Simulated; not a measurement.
# How long does r²SCAN take for Hg5CdTe6?

The system is a crystal of composition Hg5CdTe6. A run at the r²SCAN level (12 atoms, 10×10×2 k mesh) took 14 min, on 1 thread of an Arm Neoverse V1.

Cell: 12 atoms, space group P4/mmm, edges of 4.334, 4.334 and 18.465 Å, angles of 90°, 28.91 Å³ per atom. Single points with forces, stress, bands on a path, DOS, populations and fields on a grid, run with an electronic-structure code. Settings: a 10×10×2 k mesh; no spin polarisation. Hardware for each run: 1 thread of an Arm Neoverse V1.
- PBE (plane waves to 420 eV with PAW): 8.4 min; no gap, pressure 0.0 GPa, largest force 0.004 eV/Å
- PBEsol (plane waves to 420 eV with PAW): 8.5 min; no gap, pressure −3.3 GPa, largest force 0.008 eV/Å
- r²SCAN (plane waves to 500 eV with PAW): 14 min; no gap, pressure −1.1 GPa, largest force 0.033 eV/Å

No ratio to PBE is drawn for r²SCAN, since the runs differ in settings.

The r²SCAN run was launched with `dft run input.yaml --threads 1 --pin off --max-ram 2560MiB --backend cpu --events-out ev --progress --plain --runs-dir out`.

Each time is the wall time of a single run on a host shared with other jobs, which makes it rough. The program was a development build of December 2026, and later builds may differ in speed. The results hold for the settings shown, and need not be converged.
